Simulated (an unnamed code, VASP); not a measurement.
# Ni15Al5: results and run times by method

The system is a slab of composition Ni15Al5. A relaxation of the atoms at the r²SCAN+rVV10 level (20 atoms, 8×8×1 k mesh) took 3.2 min in the unnamed code, on 4 threads of an Intel Xeon 6975P-C (Granite Rapids).

Starting cell: 20 atoms, edges of 4.969, 4.969 and 22.114 Å, angles of 90°, 90° and 120°. Relaxation of the atoms, computed with the unnamed code. Settings: plane waves to 500 eV with PAW (an earlier set); an 8×8×1 k mesh; no spin polarisation. r²SCAN+rVV10 took 3.2 min on 4 threads of an Intel Xeon 6975P-C (Granite Rapids). Result: no gap.

Another structure of this composition, at the start: 20 atoms, edges of 4.921, 4.921 and 22.036 Å, angles of 90°, 90° and 120°. Relaxation of the atoms, computed with VASP 6.6.1. Settings: plane waves to 520 eV with PAW (Al, Ni); a 9×9×1 k mesh; no spin polarisation; LDA. Result: no gap.

The r²SCAN+rVV10 run was launched with `dft run input.yaml --threads 4 --pin off --max-ram 10240MiB --backend cpu --events-out ev --progress --plain --runs-dir out`.

Times are wall-clock times, each measured once on a shared host, where other jobs can slow it. The unnamed code was a development build of December 2026, and later builds may differ in speed. The results hold for the settings shown, and need not be converged.
